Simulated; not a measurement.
# The cost of calculations on CH4LiNaSi

CH4LiNaSi (SMILES [Li][SiH](C)[Na]) has 8 atoms, and is taken here as neutral and with spin multiplicity 1. A run at the r²SCAN-D4/def2-SVP level (76 basis functions) took 2.7 s, on 1 thread of an Arm Neoverse V2. Every run below took under ten seconds.

Neighbour distances include: Na–Si 2.81 Å, Si–C 1.94 Å, Li–Si 2.42 Å, Si–H 1.52 Å. Single points, run with an electronic-structure code. Hardware for each run: 1 thread of an Arm Neoverse V2.
- r²SCAN-D4 (def2-SVP, 76 functions; no search from other starts): 2.7 s; energy −499.50008 hartree
- HF (STO-3G, 32 functions): 0.18 s; energy −492.45748 hartree

No ratio is drawn from the two times, since the runs differ in settings.

The r²SCAN-D4/def2-SVP run was launched with `dft run input.yaml --threads 1 --pin off --max-ram 2610MiB --events-out events.jsonl --progress --plain --runs-dir runs`.

Each time is the wall time of a single run on a host shared with other jobs, which makes it rough. The times of the program are those of a development build of December 2026. Unless noted, its times include a search for a lower state from other starts. The results hold for the settings shown, and need not be converged.
